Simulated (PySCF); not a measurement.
# C4H3F3O at 2 levels of theory: results, times and hardware

C4H3F3O (SMILES FC(F)=C(F)C1CO1) has 11 atoms, and is taken here as neutral and with spin multiplicity 1. A TDDFT calculation at the PBE0/def2-SVPD level (196 basis functions) finished in 32 s in PySCF, on 1 thread of an Arm Neoverse V2.

Neighbour distances: C–F 1.32 to 1.35 Å, C–O 1.39 Å, C–C 1.33 to 1.48 Å, C–H 1.08 to 1.09 Å. TDDFT calculation with polarisability, run with PySCF 2.14.0 (with in-house routines). Settings: def2-SVPD (196 functions); density fitting. PBE0 (6 singlets and 2 triplets) took 32 s on 1 thread of an Arm Neoverse V2. Result: lowest singlet excitation 6.39 eV, HOMO–LUMO gap 7.26 eV.

Neighbour distances: C–F 1.32 to 1.35 Å, C–O 1.39 Å, C–C 1.33 to 1.48 Å, C–H 1.08 to 1.09 Å. TDDFT calculation with polarisability, computed with PySCF 2.14.0 (with in-house routines). Settings: pcJ-1 (246 functions); density fitting; continuum solvent, cyclohexane. KT3 (1 singlet and 5 triplets; Tamm–Dancoff) took 66 s on 1 thread of an Intel Xeon at 2.5 GHz. Result: lowest singlet excitation 6.09 eV, HOMO–LUMO gap 5.06 eV.

Times are wall-clock times, each measured once on a shared host, where other jobs can slow it. The results hold for the settings shown, and need not be converged.
